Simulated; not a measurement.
# What PBEsol and HSE06 cost for K7Ta8SiO24

The system is a supercell of composition K7Ta8SiO24 with a charge of +1 per cell. A run at the HSE06 level (40 atoms, 1×1×1 shifted k mesh) finished in 6.6 s, on one NVIDIA GB200 GPU and 8 threads of an Arm Neoverse V2.

Cell: 40 atoms, edges of 7.971 Å, angles of 90°, 12.66 Å³ per atom. Single point with forces, populations and analysis of states, computed with an electronic-structure code. Settings: plane waves to 420 eV with PAW; a 1×1×1 shifted k mesh; no spin polarisation; symmetry off. HSE06 took 6.6 s on one NVIDIA GB200 GPU and 8 threads of an Arm Neoverse V2. Result: gap 3.07 eV, largest force 0.322 eV/Å.

Starting cell: 40 atoms, edges of 7.971 Å, angles of 90°, 12.66 Å³ per atom. Its atoms' positions may differ from those above. Relaxation of the atoms, run with an electronic-structure code. Further output: populations. Settings: plane waves to 420 eV with PAW; a 1×1×1 shifted k mesh; no spin polarisation; symmetry off. PBEsol took 6.9 s on one NVIDIA GB200 GPU and 8 threads of an Arm Neoverse V2. Result: gap 1.95 eV.

The HSE06 run was launched with `dft run in.yaml --threads 8 --pin off --max-ram 118750MiB --runs-dir r --events-out ev --progress --plain --backend cuda --devices 0, --max-vram 170GiB`.

Times are wall-clock times, each measured once on a shared host, where other jobs can slow it. Other jobs may have used the GPU too. The times of the program are those of a development build of December 2026. Gaps lie between the cell's highest filled and lowest empty level on the k mesh. The 1×1×1 mesh is coarse, and a denser one would cost more. Results belong to these settings; their convergence is not shown here.
